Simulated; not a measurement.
# B2H2Cl at 6 levels of theory: results, times and hardware

B2H2Cl (SMILES B[B]Cl) has 5 atoms, and is taken here as neutral and with spin multiplicity 2. A run at the CCSD(T)/def2-TZVPP level (132 basis functions) finished in 21 s, on 2 threads of an Arm Neoverse V2. Every run below took under a minute.

Neighbour distances: B–Cl 1.68 Å, B–B 1.56 Å, B–H 1.20 Å. Single points, computed with an electronic-structure code. Settings: def2-TZVPP (132 functions); unrestricted. Each run used 2 threads of an Arm Neoverse V2.
- PBE-D4: 1.5 s; energy −510.80807 hartree
- r²SCAN-D4: 3.1 s; energy −511.01742 hartree
- B3LYP-D4: 2.0 s; energy −511.11215 hartree
- PBE0-D4: 1.8 s; energy −510.85694 hartree
- ωB97M-V: 6.0 s; energy −511.02548 hartree
- CCSD(T) (7 frozen orbitals): 21 s; energy −510.44460 hartree, correlation energy −0.42286 hartree

No ratio to PBE-D4 is drawn for the higher levels, because of different settings or searches for a lower state.

The CCSD(T) run was launched with `dft run in.yaml --threads 2 --pin off --events-out ev --progress --plain --max-ram 4352MiB`.

Each time is the wall time of a single run on a shared host, where other jobs can slow it. The times of the program are those of a development build of December 2026. Unless noted, its times include a search for a lower state from other starts. Results belong to these settings; their convergence is not shown here.
